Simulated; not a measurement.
# What PBE and PBE0 cost for C16H8ClN8Rh

C16H8ClN8Rh has 34 atoms, and is taken here with a charge of −1 and with spin multiplicity 2. A run at the PBE0-D4/def2-TZVP level (869 basis functions) needed 22 s, on one NVIDIA H100 GPU and 2 threads of an AMD EPYC 7R13 (Zen 3). Every run below took under five minutes.

Neighbour distances include: Rh–Cl 2.27 Å, Rh–N 1.98 Å, C–N 1.33 to 1.38 Å, C–C 1.37 to 1.46 Å. Single points, computed with an electronic-structure code. Settings: def2-TZVP (869 functions); unrestricted; no search from other starts; density fitting; core potential. Each one ran with one NVIDIA H100 GPU and 2 threads of an AMD EPYC 7R13 (Zen 3).

| Method | Energy (hartree) | Wall time | Notes |
| --- | --- | --- | --- |
| PBE-D4 | −1622.61169 | 41 s | started from an earlier run |
| B97M-V | −1623.78061 | 85 s | started from an earlier run |
| r²SCAN-D4 | −1623.40748 | 18 s | started from an earlier run |
| BHLYP-D4 | −1623.17971 | 22 s | started from an earlier run |
| PBE0-D4 | −1622.59104 | 22 s |  |
| r²SCANh-D4 | −1623.30780 | 35 s | started from an earlier run |

No ratio to PBE-D4 is drawn for the higher levels, because of different settings or a start from an earlier run.

The PBE0-D4 run was launched with `dft run in.yaml --threads 2 --pin off --events-out ev --progress --plain --max-ram 32768MiB --backend cuda --devices 0, --max-vram 18GiB`.

Times are wall-clock times, each measured once on a host shared with other jobs, which makes it rough. Other jobs may have used the GPU too. The program was a development build of December 2026, and later builds may differ in speed. Results belong to these settings; their convergence is not shown here.
